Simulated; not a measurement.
# How long does CCSD(T) take for InH5O?

InH5O has 7 atoms, and is taken here with a charge of +1 and with spin multiplicity 2. A run at the CCSD(T)/def2-TZVPP level (151 basis functions) took 74 s, on 4 threads of an Arm Neoverse V1.

Neighbour distances: In–O 2.44 Å, In–H 1.72 to 1.74 Å, O–H 0.96 Å. Single points, computed with an electronic-structure code. Settings: unrestricted; core potential. Each run used 4 threads of an Arm Neoverse V1.

| Method | Basis | Energy (hartree) | Correlation energy (hartree) | Wall time | Notes |
| --- | --- | --- | --- | --- | --- |
| PBE-D4 | def2-TZVPP (151 functions) | −267.93165 | – | 6.5 s |  |
| r²SCAN-D4 | def2-TZVPP (151 functions) | −268.04800 | – | 11 s |  |
| B3LYP-D4 | def2-TZVPP (151 functions) | −268.09170 | – | 6.0 s |  |
| PBE0-D4 | def2-TZVPP (151 functions) | −267.92771 | – | 6.5 s |  |
| ωB97M-V | def2-TZVPP (151 functions) | −267.91070 | – | 18 s |  |
| B2PLYP | def2-TZVPP (151 functions) | −267.73885 | – | 11 s | 5 frozen orbitals |
| MP2 | def2-QZVPP (289 functions) | −267.40766 | −0.75163 | 34 s | 5 frozen orbitals |
| CCSD(T) | def2-TZVPP (151 functions) | −267.22875 | −0.57845 | 74 s | 5 frozen orbitals |

No ratio to PBE-D4/def2-TZVPP is drawn for the higher levels, because of different settings or searches for a lower state.

The CCSD(T)/def2-TZVPP run was launched with `dft run in.yaml --threads 4 --pin off --events-out ev --progress --plain --max-ram 10444MiB`.

Times are wall-clock times, each measured once on a shared host, where other jobs can slow it. The program was a development build of December 2026, and later builds may differ in speed. Unless noted, its times include a search for a lower state from other starts. The results hold for the settings shown, and need not be converged.
